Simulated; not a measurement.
# CH3BrO2Si: results and run times by method

CH3BrO2Si (SMILES O[Si]1(Br)CO1) has 8 atoms, and is taken here as neutral and with spin multiplicity 1. A geometry optimisation at the PBE0-D4/def2-SVP level (107 basis functions) took 87 s, on 1 thread of an AMD EPYC 7R43 (Zen 3).

Neighbour distances at the start include: Si–Br 2.20 Å, Si–O 1.66 to 1.68 Å, Si–C 1.82 Å, C–O 1.52 Å. Geometry optimisations, run with an electronic-structure code. Settings: def2-SVP (107 functions).
- PBE-D4: 43 s on 1 thread of an Arm Neoverse N1; energy −3052.79251 hartree, dipole 2.00 D
- PBE0-D4: 87 s on 1 thread of an AMD EPYC 7R43 (Zen 3); energy −3052.90902 hartree, dipole 2.12 D

No cost ratio is given, since the runs differ in hardware.

The PBE0-D4 run was launched with `dft run input.yaml --threads 1 --pin off --max-ram 2560MiB --backend cpu --events-out ev --progress --plain --runs-dir out`.

Each time is the wall time of a single run on a shared host, where other jobs can slow it. The program was a development build of December 2026, and later builds may differ in speed. Unless noted, its times include a search for a lower state from other starts. Results belong to these settings; their convergence is not shown here.
